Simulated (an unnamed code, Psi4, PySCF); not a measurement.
Timings for CH2InN: PBE, CCSD(T) and more

CH2InN has 5 atoms, and is taken here as neutral and with spin multiplicity 1. A run at the CCSD(T)/def2-TZVPP level (140 basis functions) finished in 9.0 s in the unnamed code, on 4 threads of an Arm Neoverse V2, building on an earlier run.

Neighbour distances: In–C 2.15 Å, C–N 1.17 Å, In–H 1.71 Å. Single points, computed with the unnamed code. Settings: no search from other starts. Each one ran with 4 threads of an Arm Neoverse V2.

Method        Basis                       Energy (hartree)  Correlation energy (hartree)  HOMO–LUMO gap (eV)  Dipole (D)  Wall time  Notes
BLYP-D4       def2-TZVP (124 functions)   −284.12970        –                             4.26                –           0.65 s     core potential; started from an earlier run
PBE-D4        def2-TZVP (124 functions)   −284.07596        –                             4.37                –           0.55 s     core potential; started from an earlier run
B97M-V        def2-TZVP (124 functions)   −284.18553        –                             4.68                –           2.2 s      core potential; started from an earlier run
r²SCAN-D4     def2-TZVP (124 functions)   −284.20356        –                             4.92                4.43        1.4 s      core potential; started from an earlier run; also forces
HF            STO-3G (39 functions)       −5775.17662       –                             13.95               –           0.15 s
CAM-B3LYP-D4  def2-TZVP (124 functions)   −284.12533        –                             8.54                –           0.90 s     core potential; started from an earlier run
LC-ωPBE       def2-TZVP (124 functions)   −284.14799        –                             11.10               –           0.80 s     core potential; started from an earlier run
r²SCAN0-D4    def2-TZVP (124 functions)   −284.15343        –                             6.70                –           1.4 s      core potential; started from an earlier run
B2PLYP        def2-TZVP (124 functions)   −283.90254        –                             –                   –           1.3 s      6 frozen orbitals; core potential; started from an earlier run
MP2           def2-TZVP (124 functions)   −283.31796        −0.61733                      –                   –           0.65 s     6 frozen orbitals; core potential; started from an earlier run
RPA@PBE       def2-TZVP (124 functions)   −283.59148        −0.93244                      –                   –           1.4 s      6 frozen orbitals; core potential; started from an earlier run
CCSD(T)       def2-TZVPP (140 functions)  −283.35782        −0.65696                      –                   –           9.0 s      6 frozen orbitals; core potential; started from an earlier run

No ratio to PBE-D4/def2-TZVP is drawn for the higher levels, because of different settings or a start from an earlier run.

Another geometry was used too. Neighbour distances: In–C 2.14 Å, C–N 1.15 Å, In–H 1.70 Å. Single points, run with Psi4 1.11. Settings: core potential.

Method             Basis                     Energy (hartree)  Correlation energy (hartree)  HOMO–LUMO gap (eV)  Dipole (D)  Hardware                                               Notes
revPBE-D3(BJ)+ATM  def2-SVPD (88 functions)  −284.10962        –                             –                   4.21        1 thread, Intel Xeon 6975P-C (Granite Rapids)          unrestricted; density fitting; also forces
PBE0               def2-SVP (64 functions)   −283.95454        –                             6.38                4.20        1 thread, Intel Xeon 6975P-C (Granite Rapids)          also forces
CCSD(T)            def2-SVPD (88 functions)  −283.00997        −0.42330                      –                   –           1 thread, Intel Xeon Platinum 8488C (Sapphire Rapids)  6 frozen orbitals

No ratio to revPBE-D3(BJ)+ATM/def2-SVPD is drawn for PBE0/def2-SVP or CCSD(T)/def2-SVPD, since the runs differ in hardware or settings.

The geometry is the same as just above. Single points, run with PySCF 2.14.0. Each one ran with 1 thread of an Intel Xeon at 2.7 GHz.

Method  Basis                      Energy (hartree)  Correlation energy (hartree)  HOMO–LUMO gap (eV)  Dipole (D)  Notes
BP86    def2-TZVP (124 functions)  −284.30493        –                             4.44                4.27        core potential; also forces
HF      def2-SVP (64 functions)    −282.58247        –                             11.92               4.52        core potential; also forces
PBE0    def2-SVP (64 functions)    −283.95454        –                             6.38                4.20        core potential; also forces
MP2     def2-TZVP (124 functions)  −283.31757        −0.61532                      –                   –           6 frozen orbitals; core potential; also forces
CCSD    STO-3G (39 functions)      −5775.37187       −0.19274                      –                   –           20 frozen orbitals

The CCSD(T)/def2-TZVPP run was launched with:
    dft run in.yaml --threads 4 --pin off --events-out ev --progress --plain --max-ram 3916MiB

Each time is the wall time of a single run on a host shared with other jobs, which makes it rough. The unnamed code was a development build of December 2026, and later builds may differ in speed. The results hold for the settings shown, and need not be converged.
